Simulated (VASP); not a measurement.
PdBi: results and run times by method

The system is a crystal of composition PdBi. A run at the PBE0 level (2 atoms, 4×4×4 k mesh) finished in 40 min in VASP, with 1 MPI rank on an Intel Xeon 6975P-C (Granite Rapids).

Cell: 2 atoms, space group Fm-3m, edges of 4.112 Å, angles of 60°, 24.59 Å³ per atom. Single points, run with VASP 6.6.1. Settings: plane waves to 520 eV with PAW (Bi_d, Pd); no spin polarisation. Each run used 1 MPI rank on an Intel Xeon 6975P-C (Granite Rapids).

Method  k mesh  Gap (eV)  Pressure (GPa)  Wall time  Notes
PBE     8×8×8   none      −3.4            14 s       also fields on a grid
PBE0    4×4×4   none      −5.6            40 min     PRECFOCK = Fast; also bands on a path

No cost ratio is given, since the runs differ in settings. The time of PBE0 includes a first step with PBE, which took 4.4 s.

Each step of the PBE0 run was launched with:
    mpirun -np 1 vasp_std > vasp.out

Times are wall-clock times, each measured once on a shared host, where other jobs can slow it. The 4×4×4 mesh is coarse, and a denser one would cost more. Results belong to these settings; their convergence is not shown here.
